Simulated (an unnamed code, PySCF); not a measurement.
# How long does CCSD(T) take for CH5AlSeSi?

CH5AlSeSi (SMILES C[SiH]1[AlH][Se]1) has 9 atoms, and is taken here as neutral and with spin multiplicity 1. A run at the CCSD(T)/def2-TZVPP level (233 basis functions) took 78 s in the unnamed code, on 4 threads of an Intel Xeon Platinum 8259CL (Cascade Lake).

Neighbour distances include: Si–Se 2.36 Å, Al–Se 2.30 Å, Al–Si 2.33 Å, Si–C 1.87 Å. Single points, run with the unnamed code. Each run used 4 threads of an Intel Xeon Platinum 8259CL (Cascade Lake).

| Method | Basis | Energy (hartree) | Correlation energy (hartree) | HOMO–LUMO gap (eV) | Dipole (D) | Wall time | Notes |
| --- | --- | --- | --- | --- | --- | --- | --- |
| PBE-D4 | def2-TZVPP (233 functions) | −2973.97403 | – | 3.00 | 1.78 | 3.6 s | also forces |
| r²SCAN-D4 | def2-TZVPP (233 functions) | −2974.58509 | – | 3.40 | 1.94 | 6.5 s | also forces |
| PBE0-D4 | def2-TZVPP (233 functions) | −2974.11005 | – | 4.66 | – | 3.9 s |  |
| ωB97M-V | def2-TZVPP (233 functions) | −2974.46807 | – | 8.21 | 2.18 | 13 s | also forces |
| ωB97X-V | def2-TZVPP (233 functions) | −2974.34981 | – | 8.63 | – | 10 s |  |
| B2PLYP | def2-TZVPP (233 functions) | −2974.01158 | – | – | – | 6.5 s | 20 frozen orbitals |
| MP2 | def2-QZVPP (436 functions) | −2972.58593 | −0.96885 | – | – | 23 s | 20 frozen orbitals |
| CCSD(T) | def2-TZVPP (233 functions) | −2972.25969 | −0.70683 | – | – | 78 s | 20 frozen orbitals |

On like hardware and at like settings, r²SCAN-D4/def2-TZVPP took about 1.8 times as long as PBE-D4/def2-TZVPP, and ωB97M-V/def2-TZVPP about 3.6 times. No ratio to PBE-D4/def2-TZVPP is drawn for the other higher levels, since the runs differ in settings.

Another geometry was used too. Neighbour distances include: Si–Se 2.36 Å, Al–Se 2.30 Å, Al–Si 2.34 Å, Si–C 1.87 Å. Single points, run with PySCF 2.14.0. Each one ran with 1 thread of an Intel Xeon at 2.5 GHz (Skylake/Cascade Lake).

| Method | Basis | Energy (hartree) | Correlation energy (hartree) | HOMO–LUMO gap (eV) | Dipole (D) | Notes |
| --- | --- | --- | --- | --- | --- | --- |
| BLYP | 6-311G** (144 functions) | −2974.62798 | – | 3.05 | 1.99 | also forces |
| HF | def2-SVP (107 functions) | −2971.02346 | – | 9.63 | 2.67 | also forces |
| PBE0 | def2-SVP (107 functions) | −2973.57722 | – | 4.73 | 2.02 | also forces |
| B2PLYP | def2-SVP (107 functions) | −2973.44874 | – | – | – | 20 frozen orbitals |
| MP2 | 6-311G** (144 functions) | −2972.06612 | −0.57348 | – | – | 20 frozen orbitals; also forces |

At the same numerical settings on the same kind of machine, MP2/6-311G** took about as long as BLYP/6-311G**. No ratio to BLYP/6-311G** is drawn for PBE0/def2-SVP or B2PLYP/def2-SVP, since the runs differ in settings.

The CCSD(T)/def2-TZVPP run was launched with `dft run in.yaml --threads 4 --pin off --events-out ev --progress --plain --max-ram 10444MiB`.

Each time is the wall time of a single run on a shared host, where other jobs can slow it. The times of the unnamed code are those of a development build of December 2026. Unless noted, its times include a search for a lower state from other starts. The results hold for the settings shown, and need not be converged.
